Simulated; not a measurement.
# GdBi at 2 levels of theory: results, times and hardware

The system is a crystal of composition GdBi. A run at the r²SCAN level (4 atoms, 8×8×6 k mesh) took 1.8 min, on 2 threads of an Arm Neoverse N1. Every run below took under five minutes.

Cell: 4 atoms, space group P6_3/mmc, edges of 4.493, 4.493 and 7.748 Å, angles of 90°, 90° and 120°, 33.87 Å³ per atom. Single points with forces, stress and populations, computed with an electronic-structure code. Settings: an 8×8×6 k mesh; spin-polarised. Each one ran with 2 threads of an Arm Neoverse N1.
- PBE (plane waves to 420 eV with PAW): 45 s; no gap, pressure 0.0 GPa, net moment 14.00 μB
- r²SCAN (plane waves to 500 eV with PAW; also fields on a grid): 1.8 min; no gap, pressure −0.8 GPa, net moment 14.04 μB

No ratio is drawn from the two times, since the runs differ in settings.

The r²SCAN run was launched with `dft run input.yaml --threads 2 --pin off --max-ram 2662MiB --backend cpu --events-out ev --progress --plain --runs-dir out`.

Times are wall-clock times, each measured once on a host shared with other jobs, which makes it rough. The program was a development build of December 2026, and later builds may differ in speed. With spin, its times can include a search for a lower state. The results hold for the settings shown, and need not be converged.
